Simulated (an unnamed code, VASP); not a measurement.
CaZnI4: PBEsol and r²SCAN

The system is a crystal of composition CaZnI4. A relaxation of cell and atoms at the r²SCAN+rVV10 level (6 atoms, 4×4×4 k mesh) finished in 1.7 min in the unnamed code, on 2 threads of an AMD EPYC 7R13 (Zen 3).

Starting cell: 6 atoms, space group R-3m, edges of 7.190 Å, angles of 51.4°, 34.93 Å³ per atom. Relaxation of cell and atoms, computed with the unnamed code. Further output: fields on a grid. Settings: plane waves to 500 eV with PAW; a 4×4×4 k mesh; no spin polarisation. r²SCAN+rVV10 took 1.7 min on 2 threads of an AMD EPYC 7R13 (Zen 3). Result: relaxed volume 36.40 Å³/atom, gap 1.83 eV.

Another cell: 12 atoms, space group C2, edges of 6.433, 14.989 and 7.189 Å, angles of 51.9°, 64.2° and 61.6°, 39.15 Å³ per atom. Single point with forces and stress, run with VASP 6.6.1. Settings: plane waves to 500 eV with PAW (Ca_sv, I, Zn); a 4×2×4 k mesh; no spin polarisation; PBEsol. Result: gap 2.99 eV, pressure 0.1 GPa, largest force 0.028 eV/Å.

The r²SCAN+rVV10 run was launched with:
    dft run input.yaml --threads 2 --pin off --max-ram 29491MiB --backend cpu --events-out ev --progress --plain --runs-dir out

Times are wall-clock times, each measured once on a host shared with other jobs, which makes it rough. The unnamed code was a development build of December 2026, and later builds may differ in speed. Gaps are read on the k mesh, which can miss the band edges. The results hold for the settings shown, and need not be converged.
